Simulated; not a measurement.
# Li2Al2: results and run times by method

Li2Al2 has 4 atoms, and is taken here as neutral and with spin multiplicity 3, which need not be its ground state. A run at the PBE0-D4/def2-TZVP level (102 basis functions) needed 1.9 s, on 4 threads of an Arm Neoverse V1. Every run below took under ten seconds.

Neighbour distances: Al–Al 2.48 Å, Li–Al 3.00 Å, Li–Li 3.15 Å. Single points, computed with an electronic-structure code. Settings: def2-TZVP (102 functions); unrestricted; no search from other starts. Hardware for each run: 4 threads of an Arm Neoverse V1.

| Method | Energy (hartree) | Wall time | Notes |
| --- | --- | --- | --- |
| PBE-D4 | −499.55490 | 1.3 s | started from an earlier run |
| r²SCAN-D4 | −499.79669 | 3.9 s | started from an earlier run |
| PBE0-D4 | −499.60099 | 1.9 s |  |

No ratio to PBE-D4 is drawn for r²SCAN-D4 or PBE0-D4, because of different settings or a start from an earlier run.

The PBE0-D4 run was launched with `dft run in.yaml --threads 4 --pin off --events-out ev --progress --plain --max-ram 3916MiB`.

Times are wall-clock times, each measured once on a shared host, where other jobs can slow it. The times of the program are those of a development build of December 2026. The results hold for the settings shown, and need not be converged.
